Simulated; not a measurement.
# The cost of calculations on La2RuSn4

The system is a periodic cell of composition La2RuSn4. A relaxation of cell and atoms at the r²SCAN level (7 atoms, 8×8×4 k mesh) needed 8.6 min, on 8 threads of an Arm Neoverse V1. Every run below took under ten minutes.

Starting cell: 7 atoms, edges of 4.706, 4.775 and 8.920 Å, angles of 105.4°, 90° and 90°, 27.61 Å³ per atom. Relaxations of cell and atoms, computed with an electronic-structure code. Settings: an 8×8×4 k mesh; no spin polarisation. Each run used 8 threads of an Arm Neoverse V1.
- PBE (plane waves to 420 eV with PAW): 2.8 min; relaxed volume 27.24 Å³/atom, no gap
- PBEsol (plane waves to 420 eV with PAW): 3.0 min; relaxed volume 26.02 Å³/atom, no gap
- r²SCAN (plane waves to 500 eV with PAW): 8.6 min; relaxed volume 27.04 Å³/atom, no gap

No ratio to PBE is drawn for r²SCAN, since the runs differ in settings.

The r²SCAN run was launched with `dft run input.yaml --threads 8 --pin off --max-ram 14336MiB --backend cpu --events-out ev --progress --plain --runs-dir out`.

Each time is the wall time of a single run on a shared host, where other jobs can slow it. The program was a development build of December 2026, and later builds may differ in speed. The results hold for the settings shown, and need not be converged.
